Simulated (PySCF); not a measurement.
# How long does PBE0 take for ZnS2O4?

ZnS2O4 has 7 atoms, and is taken here with a charge of +2 and with spin multiplicity 1. An NMR calculation at the PBE0/pcSseg-1 level (161 basis functions) took 20 s in PySCF, on 1 thread of an Arm Neoverse V1. Every run below took under a minute.

Neighbour distances: Zn–O 1.85 Å, S–O 1.43 to 1.53 Å. TDDFT calculation with polarisability, computed with PySCF 2.14.0 (with in-house routines). Settings: def2-SVPD (180 functions); density fitting. CAM-B3LYP (6 singlets and 2 triplets) took 31 s on 1 thread of an Arm Neoverse V1. Result: lowest singlet excitation 4.00 eV, HOMO–LUMO gap 8.74 eV.

The geometry is the same as above. NMR calculation with field gradients, computed with PySCF 2.14.0 (with in-house routines). Settings: pcSseg-1 (161 functions); density fitting. PBE0 took 20 s on 1 thread of an Arm Neoverse V1. Result: HOMO–LUMO gap 6.11 eV.

Each time is the wall time of a single run on a shared host, where other jobs can slow it. The results hold for the settings shown, and need not be converged.
